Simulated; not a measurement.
How long does HSE06 take for Be3N2?

The system is a crystal of composition Be3N2. A run at the HSE06 level (5 atoms, 6×6×6 k mesh) finished in 5.5 min, on 1 thread of an Arm Neoverse V2. Every run below took under ten minutes.

Cell: 5 atoms, space group R3m, edges of 5.154 Å, angles of 32.1°, 6.86 Å³ per atom. Single points, computed with an electronic-structure code. Settings: no spin polarisation. Hardware for each run: 1 thread of an Arm Neoverse V2.

Method  Basis        k mesh    Gap (eV)  Pressure (GPa)  Largest force (eV/Å)  Wall time  Notes
PBE     PAW, 420 eV  12×12×12  2.78      –               –                     11 s       started from an earlier run; also bands on a path
r²SCAN  PAW, 500 eV  12×12×12  3.41      –               –                     14 s       started from an earlier run; also analysis of states
HSE06   PAW, 420 eV  6×6×6     4.01      −5.0            0.039                 5.5 min    also forces, stress, bands on a path, DOS, populations and fields on a grid

No ratio to PBE is drawn for r²SCAN or HSE06, since the runs differ in settings.

The HSE06 run was launched with:
    dft run input.yaml --threads 1 --pin off --max-ram 2560MiB --backend cpu --events-out ev --progress --plain --runs-dir out

Times are wall-clock times, each measured once on a shared host, where other jobs can slow it. The program was a development build of December 2026, and later builds may differ in speed. Gaps are read on the k mesh, which can miss the band edges. Results belong to these settings; their convergence is not shown here.
